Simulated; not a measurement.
# How long does CCSD(T) take for C5H4OS?

C5H4OS (SMILES O=C1C=CC(=S)C1) has 11 atoms, and is taken here as neutral and with spin multiplicity 1. A run at the CCSD(T)/def2-SVP level (122 basis functions) finished in 21 s, on 2 threads of an Intel Xeon at 2.7 GHz. Every run below took under a minute.

Neighbour distances: C–S 1.63 Å, C–O 1.21 Å, C–C 1.35 to 1.53 Å, C–H 1.09 to 1.10 Å. Single points, run with an electronic-structure code. Each run used 2 threads of an Intel Xeon at 2.7 GHz.
- MP2 (def2-TZVPP, 284 functions; 11 frozen orbitals): 17 s; energy −665.31590 hartree, correlation energy −1.17208 hartree
- CCSD(T) (def2-SVP, 122 functions; 11 frozen orbitals): 21 s; energy −664.73447 hartree, correlation energy −1.03339 hartree

No ratio is drawn from the two times, since the runs differ in settings.

Another geometry was used too. Neighbour distances: C–S 1.63 Å, C–O 1.20 Å, C–C 1.35 to 1.52 Å, C–H 1.08 to 1.09 Å. Single point, computed with an electronic-structure code. Settings: def2-SVP (122 functions); no search from other starts. r²SCAN-D4 took 2.5 s on 2 threads of an Intel Xeon at 2.7 GHz. Result: energy −665.82561 hartree.

The CCSD(T)/def2-SVP run was launched with `dft run input.yaml --threads 2 --pin off --max-ram 4350MiB --events-out events.jsonl --progress --plain --runs-dir runs`.

Each time is the wall time of a single run on a shared host, where other jobs can slow it. The program was a development build of December 2026, and later builds may differ in speed. Unless noted, its times include a search for a lower state from other starts. The results hold for the settings shown, and need not be converged.
